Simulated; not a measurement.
# Timings for Cu3Cl6: PBE, PBE0 and more

Cu3Cl6 has 9 atoms, and is taken here with a charge of +1 and with spin multiplicity 1. A run at the PBE0-D4/def2-TZVP level (357 basis functions) finished in 67 s, on 4 threads of an Arm Neoverse V1. Every run below took under five minutes.

Neighbour distances: Cu–Cu 2.72 to 2.87 Å, Cu–Cl 2.12 to 2.85 Å. Single points, computed with an electronic-structure code. Settings: def2-TZVP (357 functions); no search from other starts. Each run used 4 threads of an Arm Neoverse V1.

| Method | Energy (hartree) | HOMO–LUMO gap (eV) | Wall time | Notes |
| --- | --- | --- | --- | --- |
| PBE-D4 | −7680.94221 | – | 20 s | started from an earlier run |
| B97M-V | −7681.01715 | – | 57 s | started from an earlier run |
| PBE0-D4 | −7681.05773 | 1.02 | 67 s |  |

No ratio to PBE-D4 is drawn for B97M-V or PBE0-D4, because of different settings or a start from an earlier run.

The PBE0-D4 run was launched with `dft run in.yaml --threads 4 --pin off --events-out ev --progress --plain --max-ram 6963MiB`.

Each time is the wall time of a single run on a host shared with other jobs, which makes it rough. The program was a development build of December 2026, and later builds may differ in speed. Results belong to these settings; their convergence is not shown here.
